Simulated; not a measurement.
# How long does CCSD(T) take for C4H2Cl2Zr?

C4H2Cl2Zr has 9 atoms, and is taken here as neutral and with spin multiplicity 1. A run at the CCSD(T)/def2-SVP level (133 basis functions) needed 57 s, on 2 threads of an Arm Neoverse V2. Every run below took under a minute.

Neighbour distances include: Zr–Cl 2.64 to 3.09 Å, Zr–C 1.83 to 2.24 Å, C–Cl 1.82 to 1.90 Å, C–C 1.21 to 1.41 Å. Single points, run with an electronic-structure code. Settings: core potential. Each run used 2 threads of an Arm Neoverse V2.

| Method | Basis | Energy (hartree) | Correlation energy (hartree) | Wall time | Notes |
| --- | --- | --- | --- | --- | --- |
| MP2 | def2-TZVPP (292 functions) | −1119.39809 | −1.38157 | 23 s | 14 frozen orbitals |
| CCSD(T) | def2-SVP (133 functions) | −1118.64091 | −1.12622 | 57 s | 14 frozen orbitals |

No ratio is drawn from the two times, since the runs differ in settings.

Another geometry was used too. Neighbour distances include: Zr–Cl 2.47 to 2.49 Å, Zr–C 1.97 to 2.24 Å, C–Cl 1.88 to 1.90 Å, C–C 1.20 to 1.40 Å. Single point, computed with an electronic-structure code. Settings: def2-SVP (133 functions); no search from other starts; core potential. r²SCAN-D4 took 4.2 s on 2 threads of an Arm Neoverse V2. Result: energy −1120.31487 hartree, HOMO–LUMO gap 0.98 eV.

The CCSD(T)/def2-SVP run was launched with `dft run input.yaml --threads 2 --pin off --max-ram 6090MiB --events-out events.jsonl --progress --plain --runs-dir runs`.

Times are wall-clock times, each measured once on a shared host, where other jobs can slow it. The program was a development build of December 2026, and later builds may differ in speed. Unless noted, its times include a search for a lower state from other starts. The results hold for the settings shown, and need not be converged.
